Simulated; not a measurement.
The cost of calculations on CrCo2Ge

The system is a crystal of composition CrCo2Ge. A relaxation of cell and atoms at the r²SCAN level (4 atoms, 14×14×14 k mesh) needed 7.1 min, on 1 thread of an Arm Neoverse V1. Every run below took under ten minutes.

Starting cell: 4 atoms, space group Fm-3m, edges of 4.060 Å, angles of 60°, 11.83 Å³ per atom. Relaxations of cell and atoms, run with an electronic-structure code. Further output: populations. Settings: a 14×14×14 k mesh; spin-polarised.

Method  Basis        Relaxed volume (Å³/atom)  Gap (eV)  Net moment (μB)  Wall time  Hardware
PBE     PAW, 420 eV  11.80                     none      4.00             1.9 min    1 thread, Intel Xeon Platinum 8375C (Ice Lake)
r²SCAN  PAW, 500 eV  11.50                     none      4.00             7.1 min    1 thread, Arm Neoverse V1

No ratio is drawn from the two times, since the runs differ in hardware and settings.

The r²SCAN run was launched with:
    dft run input.yaml --threads 1 --pin off --max-ram 2560MiB --backend cpu --events-out ev --progress --plain --runs-dir out

Times are wall-clock times, each measured once on a shared host, where other jobs can slow it. The times of the program are those of a development build of December 2026. With spin, its times can include a search for a lower state. Some runs may not have reached the lowest state. Results belong to these settings; their convergence is not shown here.
